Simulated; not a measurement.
Timings for CaPbS2: PBE, HSE06 and more

The system is a crystal of composition CaPbS2. A run at the HSE06 level (4 atoms, 4×4×4 k mesh) needed 28 s, on 4 threads of an Intel Xeon 6975P-C (Granite Rapids). Every run below took under a minute.

Cell: 4 atoms, space group R-3m, edges of 7.222 Å, angles of 33.1°, 25.04 Å³ per atom. Single points, computed with an electronic-structure code. Settings: no spin polarisation. Hardware for each run: 4 threads of an Intel Xeon 6975P-C (Granite Rapids).

Method  Basis        k mesh  Gap (eV)  Pressure (GPa)  Largest force (eV/Å)  Wall time  Notes
PBE     PAW, 420 eV  6×6×6   1.75      –               –                     3.4 s      also bands on a path and Wannier functions
r²SCAN  PAW, 500 eV  6×6×6   2.15      –               –                     33 s       also optical spectra
HSE06   PAW, 420 eV  4×4×4   2.40      0.0             0.044                 28 s       also forces, stress and bands on a path

No ratio to PBE is drawn for r²SCAN or HSE06, since the runs differ in settings.

The HSE06 run was launched with:
    dft run input.yaml --threads 4 --pin off --max-ram 3686MiB --backend cpu --events-out ev --progress --plain --runs-dir out

Each time is the wall time of a single run on a shared host, where other jobs can slow it. The times of the program are those of a development build of December 2026. Gaps are read on the k mesh, which can miss the band edges. The results hold for the settings shown, and need not be converged.
